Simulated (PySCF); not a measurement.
How long does ωB97X-D take for C4H2N2SSe?

C4H2N2SSe (SMILES N#Cc1csnc1[SeH]) has 10 atoms, and is taken here as neutral and with spin multiplicity 1. An NMR calculation at the ωB97X-D/pcSseg-1 level (177 basis functions) finished in 30 s in PySCF, on 1 thread of an Arm Neoverse V2.

Neighbour distances include: C–Se 1.88 Å, N–S 1.63 Å, C–S 1.71 Å, C–N 1.15 to 1.30 Å. NMR calculation, computed with PySCF 2.14.0 (with in-house routines). Settings: pcSseg-1 (177 functions); density fitting; continuum solvent, benzene. ωB97X-D took 30 s on 1 thread of an Arm Neoverse V2. Result: mean C shielding 40.6 ppm, mean H shielding 24.51 ppm, HOMO–LUMO gap 8.49 eV.

Another geometry was used too. Neighbour distances include: C–Se 1.87 Å, N–S 1.67 Å, C–S 1.70 Å, C–N 1.15 to 1.30 Å. NMR calculation, run with PySCF 2.14.0 (with in-house routines). Settings: pcSseg-1 (177 functions); density fitting. PBE took 27 s on 1 thread of an Arm Neoverse V2. Result: mean C shielding 42.7 ppm, mean H shielding 24.76 ppm, HOMO–LUMO gap 3.13 eV.

Each time is the wall time of a single run on a host shared with other jobs, which makes it rough. The results hold for the settings shown, and need not be converged.
